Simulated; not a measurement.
# The cost of calculations on C2H6N

C2H6N has 9 atoms, and is taken here with a charge of +1 and with spin multiplicity 1. A run at the CCSD(T)/def2-TZVPP level (177 basis functions) finished in 27 s, on 2 threads of an Arm Neoverse V1. Every run below took under a minute.

Neighbour distances: C–N 1.50 Å, C–C 1.43 Å, N–H 1.03 Å, C–H 1.09 to 1.11 Å. Single points, run with an electronic-structure code. Settings: def2-TZVPP (177 functions). Each run used 2 threads of an Arm Neoverse V1.

| Method | Energy (hartree) | Correlation energy (hartree) | HOMO–LUMO gap (eV) | Wall time | Notes |
| --- | --- | --- | --- | --- | --- |
| PBE-D4 | −134.05406 | – | – | 1.5 s |  |
| r²SCAN-D4 | −134.14635 | – | – | 2.8 s |  |
| B3LYP-D4 | −134.24182 | – | – | 2.1 s |  |
| PBE0-D4 | −134.06808 | – | 4.38 | 1.8 s |  |
| ωB97M-V | −134.16111 | – | – | 6.5 s |  |
| CCSD(T) | −133.94670 | −0.58054 | – | 27 s | 3 frozen orbitals |

At the same numerical settings on the same kind of machine, r²SCAN-D4 took about 1.9 times as long as PBE-D4, ωB97M-V about 4.5 times and CCSD(T) about 18 times.

The CCSD(T) run was launched with `dft run in.yaml --threads 2 --pin off --events-out ev --progress --plain --max-ram 4352MiB`.

Times are wall-clock times, each measured once on a shared host, where other jobs can slow it. The times of the program are those of a development build of December 2026. Unless noted, its times include a search for a lower state from other starts. The results hold for the settings shown, and need not be converged.
